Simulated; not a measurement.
How long does RPA@PBE take for Li10?

Li10 has 10 atoms, and is taken here with a charge of −1 and with spin multiplicity 2. A run at the RPA@PBE/def2-TZVPD level (170 basis functions) finished in 12 s, on 4 threads of an Arm Neoverse V1, building on an earlier run.

Neighbour distances: Li–Li 2.87 to 3.19 Å. Single points, computed with an electronic-structure code. Settings: def2-TZVPD (170 functions); unrestricted; no search from other starts; started from an earlier run. Hardware for each run: 4 threads of an Arm Neoverse V1.

Method   Energy (hartree)  Correlation energy (hartree)  Wall time  Notes
LDA      −73.85034         –                             6.0 s
PBE      −74.99157         –                             12 s
r²SCAN   −75.15579         –                             39 s
LC-ωPBE  −75.05268         –                             18 s
PBE0     −75.02793         –                             15 s
ωB97X-V  −75.12625         –                             61 s
RPA@PBE  −75.41687         −0.98918                      12 s       no frozen orbitals

No ratio to PBE is drawn for the higher levels, because of a start from an earlier run. The highest filled level lies above zero in at least one run, where the extra charge is then held only by the finite basis. ⟨S²⟩ of the unrestricted determinant reaches 1.90, against 0.75 for a pure spin state.

The RPA@PBE run was launched with:
    dft run in.yaml --threads 4 --pin off --events-out ev --progress --plain --max-ram 3916MiB

Times are wall-clock times, each measured once on a shared host, where other jobs can slow it. The times of the program are those of a development build of December 2026. Results belong to these settings; their convergence is not shown here.
